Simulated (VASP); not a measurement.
# What PBE and r²SCAN cost for Al6N6

The system is a supercell of composition Al6N6. A run at the r²SCAN level (12 atoms, 12×12×2 k mesh) finished in 6.1 min in VASP, with 1 MPI rank on an Intel Xeon. Every run below took under ten minutes.

Cell: 12 atoms, edges of 3.113, 3.113 and 15.250 Å, angles of 90°, 90° and 120°, 10.67 Å³ per atom. Single point with forces and stress, run with VASP 6.6.1. Settings: plane waves to 520 eV with PAW (Al, N); a 12×12×2 k mesh; no spin polarisation. PBE took 2.0 min with 1 MPI rank on an AMD EPYC (Zen 5). Result: gap 3.31 eV, pressure −0.2 GPa.

Another structure of this composition: 12 atoms, edges of 3.090, 3.090 and 15.136 Å, angles of 90°, 90° and 120°, 10.43 Å³ per atom. Single point with forces, stress and fields on a grid, computed with VASP 6.6.1. Settings: plane waves to 580 eV with PAW (Al, N); a 12×12×2 k mesh; no spin polarisation. r²SCAN took 6.1 min with 1 MPI rank on an Intel Xeon. Result: gap 3.93 eV, pressure −0.3 GPa.

The time of r²SCAN includes a first step with PBE, which took 95 s.

Each step of the r²SCAN run was launched with `mpirun -np 1 vasp_std > vasp.out`.

Times are wall-clock times, each measured once on a shared host, where other jobs can slow it. Gaps lie between the cell's highest filled and lowest empty level on the k mesh. Results belong to these settings; their convergence is not shown here.
